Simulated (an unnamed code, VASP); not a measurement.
How long does HSE06 take for In2Ga8As10?

The system is an interface cell of composition In2Ga8As10. A run at the HSE06 level (20 atoms, 4×4×1 k mesh) needed 34 s in the unnamed code, on one NVIDIA GB300 GPU and 8 threads of an Arm Neoverse V2.

Cell: 20 atoms, edges of 4.304, 4.304 and 27.030 Å, angles of 90°. Single points with forces, populations and analysis of states, computed with the unnamed code. Settings: a 4×4×1 k mesh; no spin polarisation. Hardware for each run: one NVIDIA GB300 GPU and 8 threads of an Arm Neoverse V2.

Method  Basis        Gap (eV)  Largest force (eV/Å)  Wall time
r²SCAN  PAW, 500 eV  0.07      0.025                 3.4 s
HSE06   PAW, 420 eV  0.24      0.015                 34 s

No cost ratio is given, since the runs differ in settings.

The cell is the same as above. Single points with forces and stress, run with VASP 6.6.1. Settings: no spin polarisation. Each one ran with 1 MPI rank on an AMD EPYC (Zen 5).

Method  Basis                         k mesh  Gap (eV)  Largest force (eV/Å)  Notes
PBEsol  PAW (As, Ga_d, In_d), 400 eV  6×6×1   0.41      0.001
r²SCAN  PAW (As, Ga_d, In_d), 440 eV  4×4×1   0.08      0.025                 also fields on a grid

r²SCAN includes a first step with PBE.

The HSE06 run was launched with:
    dft run in.yaml --threads 8 --pin off --max-ram 118750MiB --runs-dir r --events-out ev --progress --plain --backend cuda --devices 0,

Each time is the wall time of a single run on a shared host, where other jobs can slow it. Other jobs may have used the GPU too. The times of the unnamed code are those of a development build of December 2026. Gaps lie between the cell's highest filled and lowest empty level on the k mesh. The results hold for the settings shown, and need not be converged.
